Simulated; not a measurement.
# CH6CuN: results and run times by method

CH6CuN has 9 atoms, and is taken here with a charge of +1 and with spin multiplicity 2. A run at the PBE0-D4/def2-TZVP level (143 basis functions) needed 2.6 s, on 4 threads of an Arm Neoverse V2, building on an earlier run. Every run below took under ten seconds.

Neighbour distances: Cu–N 1.98 Å, Cu–C 1.90 Å, N–H 1.02 Å, C–H 1.10 Å. Single points, computed with an electronic-structure code. Settings: def2-TZVP (143 functions); unrestricted; no search from other starts; started from an earlier run. Each run used 4 threads of an Arm Neoverse V2.
- PBE-D4: 1.9 s; energy −1736.40607 hartree
- r²SCAN-D4: 4.3 s; energy −1736.70688 hartree
- PBE0-D4: 2.6 s; energy −1736.41425 hartree

No ratio to PBE-D4 is drawn for r²SCAN-D4 or PBE0-D4, because of a start from an earlier run.

The PBE0-D4 run was launched with `dft run in.yaml --threads 4 --pin off --events-out ev --progress --plain --max-ram 3916MiB`.

Times are wall-clock times, each measured once on a host shared with other jobs, which makes it rough. The program was a development build of December 2026, and later builds may differ in speed. The results hold for the settings shown, and need not be converged.
